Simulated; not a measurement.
Timings for C2H5B2N: CAM-B3LYP and PBE0

C2H5B2N (SMILES BB1C=NC1) has 10 atoms, and is taken here as neutral and with spin multiplicity 1. A geometry optimisation at the PBE0-D4/def2-TZVP level (185 basis functions) took 44 s, on 2 threads of an Arm Neoverse V1. Every run below took under a minute.

Neighbour distances at the start include: C–N 1.32 to 1.49 Å, B–C 1.53 to 1.61 Å, B–B 1.66 Å, C–H 1.10 to 1.11 Å. Geometry optimisations, run with an electronic-structure code.

Method        Basis                      Energy (hartree)  Dipole (D)  Wall time  Hardware
CAM-B3LYP-D4  def2-SVP (95 functions)    −183.31574        1.11        53 s       1 thread, Arm Neoverse V2
PBE0-D4       def2-TZVP (185 functions)  −183.39778        1.07        44 s       2 threads, Arm Neoverse V1

No cost ratio is given, since the runs differ in hardware and settings.

The PBE0-D4/def2-TZVP run was launched with:
    dft run in.yaml --threads 2 --pin off --events-out ev --progress --plain --max-ram 4352MiB

Times are wall-clock times, each measured once on a shared host, where other jobs can slow it. The times of the program are those of a development build of December 2026. Unless noted, its times include a search for a lower state from other starts. The results hold for the settings shown, and need not be converged.
